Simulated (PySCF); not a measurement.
# SiCl2F at 6 levels of theory: results, times and hardware

SiCl2F (SMILES F[Si](Cl)Cl) has 4 atoms, and is taken here as neutral and with spin multiplicity 4, which need not be its ground state. A run at the CCSD(T)/STO-6G level (32 basis functions) needed 2.1 s in PySCF, on 1 thread of an Arm Neoverse V1. Every run below took under a minute.

Neighbour distances: Si–Cl 2.01 Å, Si–F 1.62 Å. Single points, run with PySCF 2.14.0. Settings: STO-6G (32 functions); unrestricted. Each run used 1 thread of an Arm Neoverse V1.
- B3LYP: 15 s; energy −1304.69543 hartree, dipole 2.30 D
- M06-2X: 26 s; energy −1304.57662 hartree, dipole 1.67 D
- PBE0: 14 s; energy −1304.23618 hartree, dipole 2.35 D
- B2PLYP (16 frozen orbitals): 17 s; energy −1304.09720 hartree
- MP2 (16 frozen orbitals): 1.7 s; energy −1302.56847 hartree, correlation energy −0.04515 hartree
- CCSD(T) (16 frozen orbitals): 2.1 s; energy −1302.59445 hartree, correlation energy −0.07113 hartree

At the same numerical settings on the same kind of machine, B2PLYP took about 1.1 times as long as B3LYP. No ratio to B3LYP is drawn for MP2 or CCSD(T), because of a very short run. MP2 gives 63 % of the correlation energy of CCSD(T).

The CCSD(T) run was launched with `OMP_NUM_THREADS=1 python input.py`.

Each time is the wall time of a single run on a host shared with other jobs, which makes it rough. Results belong to these settings; their convergence is not shown here.
